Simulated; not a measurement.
# Timings for CuHCl2: PBE, CCSDT(Q) and more

CuHCl2 has 4 atoms, and is taken here with a charge of +1 and with spin multiplicity 2. A run at the CCSDT(Q)/def2-SVP level (72 basis functions) needed 3.5 min, on one NVIDIA H100 GPU and 2 threads of an AMD EPYC 7R13 (Zen 3).

Neighbour distances: Cu–Cl 2.07 Å, Cu–H 1.42 Å. Single points, run with an electronic-structure code. Settings: def2-SVP (72 functions); unrestricted.

| Method | Energy (hartree) | Correlation energy (hartree) | Wall time | Hardware | Notes |
| --- | --- | --- | --- | --- | --- |
| PBE | −2560.01740 | – | 24 s | 1 thread, AMD EPYC 7R13 (Zen 3) |  |
| r²SCAN | −2560.56965 | – | 49 s | 1 thread, AMD EPYC 7R13 (Zen 3) | also forces |
| HF | −2557.61087 | – | 26 s | 1 thread, AMD EPYC 7R13 (Zen 3) |  |
| B3LYP | −2560.69255 | – | 19 s | 1 thread, AMD EPYC 7R13 (Zen 3) |  |
| HSE06 | −2560.04627 | – | 29 s | 1 thread, AMD EPYC 7R13 (Zen 3) |  |
| ωB97M-V | −2560.46547 | – | 59 s | 1 thread, AMD EPYC 7R13 (Zen 3) | also forces |
| B2PLYP | −2559.97462 | – | 47 s | 1 thread, AMD EPYC 7R13 (Zen 3) | 19 frozen orbitals |
| RPA@PBE | −2558.43868 | −0.94248 | 29 s | 1 thread, AMD EPYC 7R13 (Zen 3) | 19 frozen orbitals |
| CCSDT(Q) | −2558.22295 | −0.61432 | 3.5 min | 1 × NVIDIA H100 + 2 threads, AMD EPYC 7R13 (Zen 3) | 19 frozen orbitals |

No ratio to PBE is drawn for the higher levels, because of different hardware or settings or searches for a lower state. Some correlated runs don't start from the lowest Hartree–Fock determinant. ⟨S²⟩ of the unrestricted determinant reaches 1.50, against 0.75 for a pure spin state. The T1 diagnostic reaches 0.085, so coupled cluster is less dependable here than usual.

The CCSDT(Q) run was launched with `dft run in.yaml --threads 2 --pin off --events-out ev --progress --plain --max-ram 24576MiB --backend cuda --devices 0, --max-vram 18GiB`.

Each time is the wall time of a single run on a host shared with other jobs, which makes it rough. Other jobs may have used the GPU too. The program was a development build of December 2026, and later builds may differ in speed. Unless noted, its times include a search for a lower state from other starts. The results hold for the settings shown, and need not be converged.
